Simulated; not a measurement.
# What r²SCAN and BHLYP cost for CH9GeN3O

CH9GeN3O (SMILES C[O][Ge]([NH2])([NH2])[NH2]) has 15 atoms, and is taken here as neutral and with spin multiplicity 3, which need not be its ground state. A run at the BHLYP-D3(BJ)/aug-cc-pVTZ level (496 basis functions) took 64 s, on 4 threads of an Arm Neoverse V2. Every run below took under five minutes.

Neighbour distances include: Ge–O 1.78 Å, Ge–N 1.82 Å, C–O 1.41 Å, N–H 1.01 Å. Single point with forces, run with an electronic-structure code. Settings: aug-cc-pVTZ (496 functions); unrestricted. BHLYP-D3(BJ) took 64 s on 4 threads of an Arm Neoverse V2. Result: energy −2359.85669 hartree, dipole 2.50 D.

Another geometry was used too. Neighbour distances include: Ge–O 1.78 Å, Ge–N 1.82 to 1.83 Å, C–O 1.41 Å, N–H 1.01 Å. Single point, computed with an electronic-structure code. Settings: def2-SVP (147 functions); unrestricted; no search from other starts. r²SCAN-D4 took 12 s on 2 threads of an Arm Neoverse V2. Result: energy −2359.20712 hartree.

The BHLYP-D3(BJ)/aug-cc-pVTZ run was launched with `dft run in.yaml --threads 4 --pin off --events-out ev --progress --plain --max-ram 11315MiB`.

Each time is the wall time of a single run on a shared host, where other jobs can slow it. The program was a development build of December 2026, and later builds may differ in speed. Unless noted, its times include a search for a lower state from other starts. Results belong to these settings; their convergence is not shown here.
